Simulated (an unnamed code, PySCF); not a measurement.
# How long does CCSD(T) take for C2H10Si2?

C2H10Si2 (SMILES C[SiH2][SiH2]C) has 14 atoms, and is taken here as neutral and with spin multiplicity 1. A run at the CCSD(T)/def2-TZVPP level (286 basis functions) took 99 s in the unnamed code, on 4 threads of an Intel Xeon Platinum 8488C (Sapphire Rapids).

Neighbour distances: Si–Si 2.34 Å, Si–C 1.88 Å, Si–H 1.49 Å, C–H 1.09 Å. Single points, computed with the unnamed code. Each one ran with 4 threads of an Intel Xeon Platinum 8488C (Sapphire Rapids).

| Method | Basis | Energy (hartree) | Correlation energy (hartree) | HOMO–LUMO gap (eV) | Dipole (D) | Wall time | Notes |
| --- | --- | --- | --- | --- | --- | --- | --- |
| PBE-D4 | def2-TZVPP (286 functions) | −660.85543 | – | 5.97 | 1.24 | 2.5 s | also forces |
| r²SCAN-D4 | def2-TZVPP (286 functions) | −661.17068 | – | 6.59 | 1.25 | 3.5 s | also forces |
| B3LYP-D4 | def2-TZVPP (286 functions) | −661.34731 | – | 7.50 | 1.16 | 6.0 s | also forces |
| PBE0-D4 | def2-TZVPP (286 functions) | −660.93536 | – | 7.89 | – | 3.4 s |  |
| ωB97X-V | def2-TZVPP (286 functions) | −661.16347 | – | 12.09 | – | 8.0 s |  |
| B2PLYP | def2-TZVPP (286 functions) | −660.94631 | – | – | – | 6.5 s | 12 frozen orbitals |
| MP2 | def2-QZVPP (554 functions) | −660.16794 | −0.65799 | – | – | 23 s | 12 frozen orbitals |
| CCSD(T) | def2-TZVPP (286 functions) | −660.19835 | −0.71026 | – | – | 99 s | 12 frozen orbitals |

On like hardware and at like settings, r²SCAN-D4/def2-TZVPP took about 1.4 times as long as PBE-D4/def2-TZVPP, and B3LYP-D4/def2-TZVPP about 2.4 times. No ratio to PBE-D4/def2-TZVPP is drawn for the other higher levels, since the runs differ in settings.

Another geometry was used too. Neighbour distances: Si–Si 2.35 Å, Si–C 1.89 Å, Si–H 1.50 Å, C–H 1.10 Å. NMR calculations, computed with PySCF 2.14.0 (with in-house routines). Settings: pcSseg-2 (298 functions); density fitting. Each run used 1 thread of an Arm Neoverse V1.

| Method | Mean C shielding (ppm) | Mean H shielding (ppm) | HOMO–LUMO gap (eV) |
| --- | --- | --- | --- |
| PBE | 189.5 | 29.43 | 5.74 |
| PBE0 | 194.0 | 29.55 | 7.60 |

The CCSD(T)/def2-TZVPP run was launched with `dft run in.yaml --threads 4 --pin off --events-out ev --progress --plain --max-ram 10444MiB`.

Times are wall-clock times, each measured once on a shared host, where other jobs can slow it. The unnamed code was a development build of December 2026, and later builds may differ in speed. Unless noted, its times include a search for a lower state from other starts. Results belong to these settings; their convergence is not shown here.
